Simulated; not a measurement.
# The cost of calculations on CH3FS2

CH3FS2 (SMILES FCSS) has 7 atoms, and is taken here as neutral and with spin multiplicity 3, which need not be its ground state. A run at the PBE0/def2-TZVPD level (196 basis functions) needed 38 s, on 1 thread of an Arm Neoverse V1.

Neighbour distances include: S–S 2.09 Å, C–S 1.82 Å, C–F 1.38 Å, S–H 1.35 Å. Single point, computed with an electronic-structure code. Settings: def2-TZVPD (196 functions); unrestricted. PBE0 took 38 s on 1 thread of an Arm Neoverse V1. Result: energy −935.65714 hartree.

Another geometry was used too. Neighbour distances include: S–S 2.04 Å, C–S 1.83 Å, C–F 1.36 Å, S–H 1.34 Å. Single point, computed with an electronic-structure code. Settings: def2-SVP (79 functions); unrestricted; no search from other starts. r²SCAN-D4 took 4.8 s on 1 thread of an Arm Neoverse V1. Result: energy −935.48238 hartree.

The PBE0/def2-TZVPD run was launched with `dft run input.yaml --threads 1 --pin off --max-ram 2610MiB --events-out events.jsonl --progress --plain --runs-dir runs`.

Times are wall-clock times, each measured once on a host shared with other jobs, which makes it rough. The program was a development build of December 2026, and later builds may differ in speed. Unless noted, its times include a search for a lower state from other starts. The results hold for the settings shown, and need not be converged.
